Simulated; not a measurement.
# Timings for C2H5BF: LDA, CCSD(T) and more

C2H5BF (SMILES [CH2]B(C)F) has 9 atoms, and is taken here as neutral and with spin multiplicity 2. A run at the CCSD(T)/def2-TZVPP level (194 basis functions) needed 1.7 min, on 4 threads of an Arm Neoverse V2. Every run below took under five minutes.

Neighbour distances: B–F 1.34 Å, B–C 1.54 to 1.56 Å, C–H 1.09 to 1.10 Å. Single points, computed with an electronic-structure code. Settings: unrestricted. Each one ran with 4 threads of an Arm Neoverse V2.

| Method | Basis | Energy (hartree) | Correlation energy (hartree) | Dipole (D) | Wall time | Notes |
| --- | --- | --- | --- | --- | --- | --- |
| LDA | def2-TZVPP (194 functions) | −202.32640 | – | – | 0.75 s |  |
| BLYP-D4 | def2-TZVPP (194 functions) | −203.95890 | – | – | 1.4 s |  |
| B97M-V | def2-TZVPP (194 functions) | −203.99392 | – | – | 6.0 s |  |
| r²SCAN-D4 | def2-TZVPP (194 functions) | −203.90995 | – | 1.46 | 3.2 s | also forces |
| HSE06-D4 | def2-TZVPP (194 functions) | −203.77580 | – | – | 2.0 s |  |
| LC-ωPBE | def2-TZVPP (194 functions) | −203.89009 | – | – | 1.8 s |  |
| PBE0-D4 | def2-TZVPP (194 functions) | −203.78711 | – | – | 1.8 s |  |
| B2PLYP | def2-TZVPP (194 functions) | −203.85974 | – | – | 2.6 s | 4 frozen orbitals |
| MP2 | def2-QZVPP (378 functions) | −203.61831 | −0.71344 | – | 9.0 s | 4 frozen orbitals |
| RPA@PBE | def2-TZVPP (194 functions) | −203.95612 | −1.10130 | – | 2.8 s | 4 frozen orbitals |
| CCSD(T) | def2-TZVPP (194 functions) | −203.61756 | −0.72188 | – | 1.7 min | 4 frozen orbitals |

No ratio to LDA/def2-TZVPP is drawn for the higher levels, because of different settings or searches for a lower state.

The CCSD(T)/def2-TZVPP run was launched with `dft run in.yaml --threads 4 --pin off --events-out ev --progress --plain --max-ram 10444MiB`.

Times are wall-clock times, each measured once on a host shared with other jobs, which makes it rough. The program was a development build of December 2026, and later builds may differ in speed. Unless noted, its times include a search for a lower state from other starts. Results belong to these settings; their convergence is not shown here.
